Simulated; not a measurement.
# C3H9Al: results and run times by method

The system is C3H9Al in a periodic box. A run at the HSE06-D3(BJ) level (13 atoms, 1×1×1 k mesh) finished in 5.8 s, on one NVIDIA H100 GPU and 2 threads of an AMD EPYC 7R13 (Zen 3). Every run below took under ten seconds.

Cell: 13 atoms, edges of 15.282, 15.782 and 16.282 Å, angles of 90°. Single points, computed with an electronic-structure code. Settings: a 1×1×1 k mesh; no spin polarisation. Hardware for each run: one NVIDIA H100 GPU and 2 threads of an AMD EPYC 7R13 (Zen 3).
- LDA (plane waves to 420 eV with PAW; also forces): 2.6 s; gap 4.97 eV, largest force 0.344 eV/Å
- PBE (plane waves to 420 eV with PAW; also forces): 4.3 s; gap 5.08 eV, largest force 0.032 eV/Å
- r²SCAN (plane waves to 500 eV with PAW; also forces): 5.0 s; gap 5.69 eV, largest force 0.248 eV/Å
- HSE06-D3(BJ) (plane waves to 420 eV with PAW): 5.8 s; gap 6.34 eV

No ratio to PBE is drawn for r²SCAN or HSE06-D3(BJ), since the runs differ in settings. The gap is 1.26 eV wider with HSE06-D3(BJ) than with PBE.

Times are wall-clock times, each measured once on a host shared with other jobs, which makes it rough. Other jobs may have used the GPU too. The times of the program are those of a development build of December 2026. Gaps lie between the cell's highest filled and lowest empty level on the k mesh. Results belong to these settings; their convergence is not shown here.
